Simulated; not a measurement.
# The cost of calculations on C3H4ClFNa

C3H4ClFNa has 10 atoms, and is taken here with a charge of +1 and with spin multiplicity 1. A run at the r²SCAN-D4/def2-SVP level (109 basis functions) finished in 2.7 s, on 2 threads of an Arm Neoverse V1. Every run below took under ten seconds.

Neighbour distances include: Na–Cl 2.60 Å, C–Cl 1.71 Å, Na–F 2.04 Å, Na–C 2.82 Å. Single points, run with an electronic-structure code. Each one ran with 2 threads of an Arm Neoverse V1.

| Method | Basis | Energy (hartree) | Wall time | Notes |
| --- | --- | --- | --- | --- |
| r²SCAN-D4 | def2-SVP (109 functions) | −838.31975 | 2.7 s | no search from other starts |
| HF | STO-3G (42 functions) | −826.95897 | 0.20 s |  |

No cost ratio is given, since the runs differ in settings.

The r²SCAN-D4/def2-SVP run was launched with `dft run input.yaml --threads 2 --pin off --max-ram 4350MiB --events-out events.jsonl --progress --plain --runs-dir runs`.

Times are wall-clock times, each measured once on a host shared with other jobs, which makes it rough. The program was a development build of December 2026, and later builds may differ in speed. Unless noted, its times include a search for a lower state from other starts. The results hold for the settings shown, and need not be converged.
